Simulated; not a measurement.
# The cost of calculations on C6H10FO

C6H10FO (SMILES CCCC(F)CC#[O+]) has 18 atoms, and is taken here with a charge of +1 and with spin multiplicity 1. A run at the CCSD(T)/def2-SVP level (162 basis functions) needed 63 s, on 4 threads of an Arm Neoverse V1. Every run below took under five minutes.

Neighbour distances: C–F 1.37 Å, C–O 1.12 Å, C–C 1.42 to 1.58 Å, C–H 1.10 to 1.11 Å. Single points, computed with an electronic-structure code. Each one ran with 4 threads of an Arm Neoverse V1.
- MP2 (def2-TZVPP, 388 functions; 8 frozen orbitals): 12 s; energy −408.68528 hartree, correlation energy −1.46627 hartree
- CCSD(T) (def2-SVP, 162 functions; 8 frozen orbitals): 63 s; energy −408.03343 hartree, correlation energy −1.29096 hartree

No ratio is drawn from the two times, since the runs differ in settings.

Another geometry was used too. Neighbour distances: C–F 1.36 Å, C–O 1.12 Å, C–C 1.38 to 1.60 Å, C–H 1.09 to 1.10 Å. Single point, computed with an electronic-structure code. Settings: def2-SVP (162 functions); no search from other starts. r²SCAN-D4 took 2.2 s on 4 threads of an Arm Neoverse V1. Result: energy −408.88852 hartree.

The CCSD(T)/def2-SVP run was launched with `dft run input.yaml --threads 4 --pin off --max-ram 7830MiB --events-out events.jsonl --progress --plain --runs-dir runs`.

Each time is the wall time of a single run on a shared host, where other jobs can slow it. The times of the program are those of a development build of December 2026. Unless noted, its times include a search for a lower state from other starts. Results belong to these settings; their convergence is not shown here.
